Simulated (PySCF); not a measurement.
# How long does TPSS take for LaH2S2?

LaH2S2 has 5 atoms, and is taken here with a charge of +1 and with spin multiplicity 1. A run at the TPSS level (79 basis functions) took 5.1 s in PySCF, on 2 threads of an Arm Neoverse V1, building on an earlier run.

Neighbour distances: La–S 2.61 Å, S–H 1.36 Å. Single points with forces, computed with PySCF 2.14.0. Settings: La lcecp-1-SVP with ECP46, S def2-SVP, H def2-SVP (79 functions); density fitting; started from an earlier run. Each one ran with 2 threads of an Arm Neoverse V1.
- TPSS: 5.1 s; energy −828.83523 hartree, HOMO–LUMO gap 3.26 eV
- HF: 1.9 s; energy −827.00698 hartree, HOMO–LUMO gap 9.32 eV

No cost ratio is given, because of a start from an earlier run.

The TPSS run was launched with `OMP_NUM_THREADS=2 python run.py`.

Each time is the wall time of a single run on a host shared with other jobs, which makes it rough. Results belong to these settings; their convergence is not shown here.
